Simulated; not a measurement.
# What r²SCAN and CCSD(T) cost for C5H6BOP

C5H6BOP (SMILES Bc1cpccc1O) has 14 atoms, and is taken here as neutral and with spin multiplicity 1. A run at the CCSD(T)/def2-SVP level (146 basis functions) took 2.6 min, on 2 threads of an AMD EPYC (Zen 3). Every run below took under five minutes.

Neighbour distances include: C–P 1.74 to 1.76 Å, C–O 1.34 Å, C–C 1.38 to 1.43 Å, B–C 1.53 Å. Single points, run with an electronic-structure code. Each one ran with 2 threads of an AMD EPYC (Zen 3).

| Method | Basis | Energy (hartree) | Correlation energy (hartree) | Wall time | Notes |
| --- | --- | --- | --- | --- | --- |
| MP2 | def2-TZVPP (343 functions) | −634.47268 | −1.26580 | 69 s | 12 frozen orbitals |
| CCSD(T) | def2-SVP (146 functions) | −633.88595 | −1.12584 | 2.6 min | 12 frozen orbitals |

No cost ratio is given, since the runs differ in settings.

Another geometry was used too. Neighbour distances include: C–P 1.73 to 1.74 Å, C–O 1.35 Å, C–C 1.37 to 1.41 Å, B–C 1.54 Å. Single point, run with an electronic-structure code. Settings: def2-SVP (146 functions); no search from other starts. r²SCAN-D4 took 12 s on 2 threads of an AMD EPYC (Zen 3). Result: energy −635.02635 hartree, HOMO–LUMO gap 2.87 eV.

The CCSD(T)/def2-SVP run was launched with `dft run input.yaml --threads 2 --pin off --max-ram 5220MiB --events-out events.jsonl --progress --plain --runs-dir runs`.

Times are wall-clock times, each measured once on a shared host, where other jobs can slow it. The program was a development build of December 2026, and later builds may differ in speed. Unless noted, its times include a search for a lower state from other starts. The results hold for the settings shown, and need not be converged.
